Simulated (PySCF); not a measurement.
# Timings for C6H7N: B97-D, PBE0 and more

C6H7N (SMILES [H]N=C1CCC1C#C) has 14 atoms, and is taken here as neutral and with spin multiplicity 1. An NMR calculation at the PBE0/pcSseg-1 level (154 basis functions) took 18 s in PySCF, on 1 thread of an Intel Xeon at 2.6 GHz. Every run below took under a minute.

Neighbour distances: C–N 1.25 Å, C–C 1.20 to 1.55 Å, N–H 1.02 Å, C–H 1.05 to 1.09 Å. NMR calculations, run with PySCF 2.14.0 (with in-house routines). Settings: density fitting. Each one ran with 1 thread of an Intel Xeon at 2.6 GHz.
- B97-D (pcSseg-1, 154 functions): 26 s; mean C shielding 109.6 ppm, mean H shielding 28.07 ppm, HOMO–LUMO gap 4.48 eV
- KT3 (aug-pcSseg-1, 245 functions; also field gradients and a triplet excitation): 58 s; mean C shielding 113.6 ppm, mean H shielding 27.87 ppm, HOMO–LUMO gap 4.45 eV
- PBE0 (pcSseg-1, 154 functions; also field gradients): 18 s; mean C shielding 112.4 ppm, mean H shielding 27.91 ppm, HOMO–LUMO gap 6.83 eV

No ratio to B97-D/pcSseg-1 is drawn for PBE0/pcSseg-1, since the runs differ in settings.

Times are wall-clock times, each measured once on a shared host, where other jobs can slow it. The results hold for the settings shown, and need not be converged.
